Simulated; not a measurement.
# How long does B3LYP take for Sn3Cl8?

Sn3Cl8 has 11 atoms, and is taken here with a charge of +1 and with spin multiplicity 2. A run at the B3LYP-D4/def2-SVP level (222 basis functions) needed 22 s, on 4 threads of an Arm Neoverse V2, building on an earlier run. Every run below took under a minute.

Neighbour distances: Sn–Sn 2.82 to 2.83 Å, Sn–Cl 2.34 to 2.35 Å. Single points, computed with an electronic-structure code. Settings: def2-SVP (222 functions); unrestricted; no search from other starts; core potential. Each one ran with 4 threads of an Arm Neoverse V2.

| Method | Energy (hartree) | Wall time | Notes |
| --- | --- | --- | --- |
| PBE-D4 | −4321.92245 | 12 s | started from an earlier run |
| B3LYP-D4 | −4323.74484 | 22 s | started from an earlier run |
| PBE0-D4 | −4322.22456 | 23 s |  |

No ratio to PBE-D4 is drawn for B3LYP-D4 or PBE0-D4, because of different settings or a start from an earlier run.

The B3LYP-D4 run was launched with `dft run in.yaml --threads 4 --pin off --events-out ev --progress --plain --max-ram 6963MiB`.

Times are wall-clock times, each measured once on a shared host, where other jobs can slow it. The program was a development build of December 2026, and later builds may differ in speed. Results belong to these settings; their convergence is not shown here.
